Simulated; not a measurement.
# CH2GeN: results and run times by method

CH2GeN (SMILES [CH2][N+]#[Ge-]) has 5 atoms, and is taken here as neutral and with spin multiplicity 2. A run at the CCSD(T)/def2-SVP level (70 basis functions) needed 7.5 s, on 1 thread of an Intel Xeon 6975P-C (Granite Rapids). Every run below took under ten seconds.

Neighbour distances: Ge–N 1.75 Å, C–N 1.28 Å, C–H 1.09 Å. Single points, run with an electronic-structure code. Settings: unrestricted. Hardware for each run: 1 thread of an Intel Xeon 6975P-C (Granite Rapids).

| Method | Basis | Energy (hartree) | Correlation energy (hartree) | Dipole (D) | Wall time | Notes |
| --- | --- | --- | --- | --- | --- | --- |
| PBE0 | def2-TZVPD (146 functions) | −2170.67642 | – | 0.67 | 6.0 s | also forces |
| MP2 | def2-TZVPP (138 functions) | −2169.39989 | −0.55407 | – | 7.8 s | 11 frozen orbitals |
| CCSD(T) | def2-SVP (70 functions) | −2168.99608 | −0.52239 | – | 7.5 s | 11 frozen orbitals |

No ratio to PBE0/def2-TZVPD is drawn for MP2/def2-TZVPP or CCSD(T)/def2-SVP, since the runs differ in settings. ⟨S²⟩ of the unrestricted determinant reaches 0.98, against 0.75 for a pure spin state.

Another geometry was used too. Neighbour distances: Ge–N 1.67 Å, C–N 1.29 Å, C–H 1.08 Å. Single point, run with an electronic-structure code. Settings: def2-SVP (70 functions); unrestricted; no search from other starts. r²SCAN-D4 took 1.6 s on 1 thread of an Intel Xeon 6975P-C (Granite Rapids). Result: energy −2170.62543 hartree.

The CCSD(T)/def2-SVP run was launched with `dft run input.yaml --threads 1 --pin off --max-ram 2610MiB --events-out events.jsonl --progress --plain --runs-dir runs`.

Times are wall-clock times, each measured once on a host shared with other jobs, which makes it rough. The times of the program are those of a development build of December 2026. Unless noted, its times include a search for a lower state from other starts. The results hold for the settings shown, and need not be converged.
